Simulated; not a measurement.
# The cost of calculations on CH6AlNOSi

CH6AlNOSi (SMILES N[CH2][Al]1[O][SiH2]1) has 11 atoms, and is taken here as neutral and with spin multiplicity 1. A geometry optimisation at the r²SCAN-D4/def2-SVP level (108 basis functions) finished in 51 s, on 2 threads of an Intel Xeon Platinum 8488C (Sapphire Rapids).

Neighbour distances at the start include: Al–Si 2.34 Å, Si–O 1.65 Å, Al–O 1.81 Å, Al–C 2.01 Å. Geometry optimisations, run with an electronic-structure code. Settings: def2-SVP (108 functions).
- PBE-D4: 21 s on 4 threads of an Arm Neoverse V1; energy −702.85888 hartree, dipole 5.12 D
- r²SCAN-D4: 51 s on 2 threads of an Intel Xeon Platinum 8488C (Sapphire Rapids); energy −703.19759 hartree, dipole 5.34 D

No cost ratio is given, since the runs differ in hardware and settings.

The r²SCAN-D4 run was launched with `dft run input.yaml --threads 2 --pin off --max-ram 3072MiB --backend cpu --events-out ev --progress --plain --runs-dir out`.

Times are wall-clock times, each measured once on a shared host, where other jobs can slow it. The times of the program are those of a development build of December 2026. Unless noted, its times include a search for a lower state from other starts. The results hold for the settings shown, and need not be converged.
